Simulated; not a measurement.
# Mg2PdAg: results and run times by method

The system is a crystal of composition Mg2PdAg. A relaxation of cell and atoms at the r²SCAN level (4 atoms, 14×14×8 k mesh) took 3.0 min, on 1 thread of an Intel Xeon Platinum 8488C (Sapphire Rapids). Every run below took under five minutes.

Starting cell: 4 atoms, space group P4/mmm, edges of 3.193, 3.193 and 6.610 Å, angles of 90°, 16.85 Å³ per atom. Relaxations of cell and atoms, run with an electronic-structure code. Settings: a 14×14×8 k mesh; no spin polarisation.
- PBE (plane waves to 420 eV with PAW): 89 s on 1 thread of an Intel Xeon Platinum 8259CL (Cascade Lake); relaxed volume 17.40 Å³/atom, no gap
- r²SCAN (plane waves to 500 eV with PAW): 3.0 min on 1 thread of an Intel Xeon Platinum 8488C (Sapphire Rapids); relaxed volume 16.89 Å³/atom, no gap

No cost ratio is given, since the runs differ in hardware and settings.

The r²SCAN run was launched with `dft run input.yaml --threads 1 --pin off --max-ram 2560MiB --backend cpu --events-out ev --progress --plain --runs-dir out`.

Each time is the wall time of a single run on a host shared with other jobs, which makes it rough. The times of the program are those of a development build of December 2026. The results hold for the settings shown, and need not be converged.
